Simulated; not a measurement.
The cost of calculations on GdCu2

The system is a periodic cell of composition GdCu2. A run at the r²SCAN level (24 atoms, 3×3×3 k mesh) finished in 3.1 min, on 8 threads of an Arm Neoverse V2. Every run below took under five minutes.

Cell: 24 atoms, space group Imma, edges of 7.983, 7.983 and 8.395 Å, angles of 105.8°, 105.8° and 115.2°, 17.35 Å³ per atom. Single point with forces, stress, populations and fields on a grid, computed with an electronic-structure code. Settings: plane waves to 420 eV with PAW; a 3×3×3 k mesh; spin-polarised. PBEsol took 75 s on 8 threads of an Arm Neoverse V1. Result: no gap, pressure 0.0 GPa, largest force 0.010 eV/Å, net moment 57.49 μB.

Another cell: 24 atoms, space group Imma, edges of 8.118, 8.118 and 8.435 Å, angles of 105.8°, 105.8° and 115.7°, 17.92 Å³ per atom. Single point with forces, stress and populations, computed with an electronic-structure code. Settings: plane waves to 500 eV with PAW; a 3×3×3 k mesh; spin-polarised. r²SCAN took 3.1 min on 8 threads of an Arm Neoverse V2. Result: no gap, pressure 0.0 GPa, largest force 0.026 eV/Å, net moment 58.85 μB.

The r²SCAN run was launched with:
    dft run input.yaml --threads 8 --pin off --max-ram 14336MiB --backend cpu --events-out ev --progress --plain --runs-dir out

Times are wall-clock times, each measured once on a host shared with other jobs, which makes it rough. The times of the program are those of a development build of December 2026. Some runs may not have reached the lowest state. Results belong to these settings; their convergence is not shown here.
